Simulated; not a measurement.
# The cost of calculations on CH4FNSi

CH4FNSi (SMILES F[SiH]1CN1) has 8 atoms, and is taken here as neutral and with spin multiplicity 1. A run at the CCSD(T)/def2-TZVPP level (191 basis functions) took 45 s, on 2 threads of an Arm Neoverse V2. Every run below took under a minute.

Neighbour distances include: Si–F 1.59 Å, Si–N 1.67 Å, Si–C 1.82 Å, C–N 1.51 Å. Single points, computed with an electronic-structure code. Each one ran with 2 threads of an Arm Neoverse V2.

| Method | Basis | Energy (hartree) | Correlation energy (hartree) | HOMO–LUMO gap (eV) | Dipole (D) | Wall time | Notes |
| --- | --- | --- | --- | --- | --- | --- | --- |
| LDA | def2-TZVPP (191 functions) | −482.11092 | – | 5.33 | – | 1.0 s |  |
| BLYP-D4 | def2-TZVPP (191 functions) | −484.68804 | – | 5.31 | – | 1.6 s |  |
| B97M-V | def2-TZVPP (191 functions) | −484.60625 | – | 5.88 | – | 7.5 s |  |
| r²SCAN-D4 | def2-TZVPP (191 functions) | −484.60436 | – | 5.99 | 0.62 | 4.0 s | also forces |
| HSE06-D4 | def2-TZVPP (191 functions) | −484.38307 | – | 6.80 | – | 2.4 s |  |
| PBE0-D4 | def2-TZVPP (191 functions) | −484.39908 | – | 7.57 | – | 2.2 s |  |
| r²SCANh-D4 | def2-TZVPP (191 functions) | −484.59249 | – | 6.80 | – | 3.9 s |  |
| PBE-QIDH | def2-TZVPP (191 functions) | −484.28558 | – | – | – | 4.0 s | 8 frozen orbitals |
| MP2 | def2-QZVPP (361 functions) | −483.96220 | −0.80242 | – | – | 13 s | 8 frozen orbitals |
| RPA@PBE | def2-TZVPP (191 functions) | −484.27646 | −1.18458 | – | – | 3.7 s | 8 frozen orbitals |
| CCSD(T) | def2-TZVPP (191 functions) | −483.93583 | −0.79494 | – | – | 45 s | 8 frozen orbitals |

With matching settings and hardware, PBE-QIDH/def2-TZVPP took about 4.0 times as long as LDA/def2-TZVPP, RPA@PBE/def2-TZVPP about 3.7 times and CCSD(T)/def2-TZVPP about 45 times. No ratio to LDA/def2-TZVPP is drawn for r²SCAN-D4/def2-TZVPP or MP2/def2-QZVPP, since the runs differ in settings.

The CCSD(T)/def2-TZVPP run was launched with `dft run in.yaml --threads 2 --pin off --events-out ev --progress --plain --max-ram 4352MiB`.

Times are wall-clock times, each measured once on a host shared with other jobs, which makes it rough. The times of the program are those of a development build of December 2026. Unless noted, its times include a search for a lower state from other starts. Results belong to these settings; their convergence is not shown here.
